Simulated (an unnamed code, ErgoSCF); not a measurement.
# SnHOF: results and run times by method

SnHOF (SMILES [OH][Sn][F]) has 4 atoms, and is taken here as neutral and with spin multiplicity 3, which need not be its ground state. A run at the CCSD(T)/def2-TZVPP level (126 basis functions) finished in 61 s in the unnamed code, on 1 thread of an Intel Xeon 6975P-C (Granite Rapids). Every run below took under five minutes.

Neighbour distances: Sn–F 2.00 Å, Sn–O 2.10 Å, O–H 0.98 Å. Single point, computed with the unnamed code. Settings: def2-TZVPP (126 functions); unrestricted; core potential. CCSD(T) (6 frozen orbitals) took 61 s on 1 thread of an Intel Xeon 6975P-C (Granite Rapids). Result: energy −389.08315 hartree, correlation energy −0.79766 hartree.

Another geometry was used too. Neighbour distances: Sn–F 2.08 Å, Sn–O 2.02 Å, O–H 0.96 Å. Single point, computed with ErgoSCF 3.8. Settings: STO-3G (38 functions); unrestricted. CAM-B3LYP took 12 s on 1 thread of an Intel Xeon 6975P-C (Granite Rapids). Result: energy −6138.46094 hartree, dipole 0.88 D.

The CCSD(T)/def2-TZVPP run was launched with `dft run input.yaml --threads 1 --pin off --max-ram 2610MiB --events-out events.jsonl --progress --plain --runs-dir runs`.

Times are wall-clock times, each measured once on a host shared with other jobs, which makes it rough. The unnamed code was a development build of December 2026, and later builds may differ in speed. Unless noted, its times include a search for a lower state from other starts. The results hold for the settings shown, and need not be converged.
